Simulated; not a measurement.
# What HF and r²SCAN cost for C5H8O3

C5H8O3 (SMILES COCC=CC(=O)O) has 16 atoms, and is taken here as neutral and with spin multiplicity 1. A run at the r²SCAN-D4/def2-SVP level (152 basis functions) took 1.9 s, on 4 threads of an Arm Neoverse V1. Every run below took under ten seconds.

Neighbour distances: C–O 1.21 to 1.41 Å, C–C 1.33 to 1.50 Å, O–H 0.97 Å, C–H 1.08 to 1.10 Å. Single points, computed with an electronic-structure code. Each one ran with 4 threads of an Arm Neoverse V1.
- r²SCAN-D4 (def2-SVP, 152 functions; no search from other starts): 1.9 s; energy −420.45505 hartree
- HF (STO-3G, 48 functions): 0.20 s; energy −413.15314 hartree

No cost ratio is given, since the runs differ in settings.

The r²SCAN-D4/def2-SVP run was launched with `dft run input.yaml --threads 4 --pin off --max-ram 7830MiB --events-out events.jsonl --progress --plain --runs-dir runs`.

Each time is the wall time of a single run on a shared host, where other jobs can slow it. The times of the program are those of a development build of December 2026. Unless noted, its times include a search for a lower state from other starts. Results belong to these settings; their convergence is not shown here.
